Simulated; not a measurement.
# The cost of calculations on ZrB12

ZrB12 has 13 atoms, and is taken here with a charge of −1 and with spin multiplicity 2. A run at the PBE0-D4/def2-TZVP level (412 basis functions) took 78 s, on 4 threads of an Arm Neoverse V1.

Neighbour distances: Zr–B 2.29 to 3.17 Å, B–B 1.59 to 1.82 Å. Single points, run with an electronic-structure code. Settings: def2-TZVP (412 functions); unrestricted; no search from other starts; core potential. Hardware for each run: 4 threads of an Arm Neoverse V1.
- PBE-D4 (started from an earlier run): 24 s; energy −344.81746 hartree
- r²SCAN-D4 (started from an earlier run): 2.4 min; energy −345.07448 hartree
- PBE0-D4: 78 s; energy −344.82035 hartree

No ratio to PBE-D4 is drawn for r²SCAN-D4 or PBE0-D4, because of different settings or a start from an earlier run.

The PBE0-D4 run was launched with `dft run in.yaml --threads 4 --pin off --events-out ev --progress --plain --max-ram 6963MiB`.

Each time is the wall time of a single run on a shared host, where other jobs can slow it. The program was a development build of December 2026, and later builds may differ in speed. The results hold for the settings shown, and need not be converged.
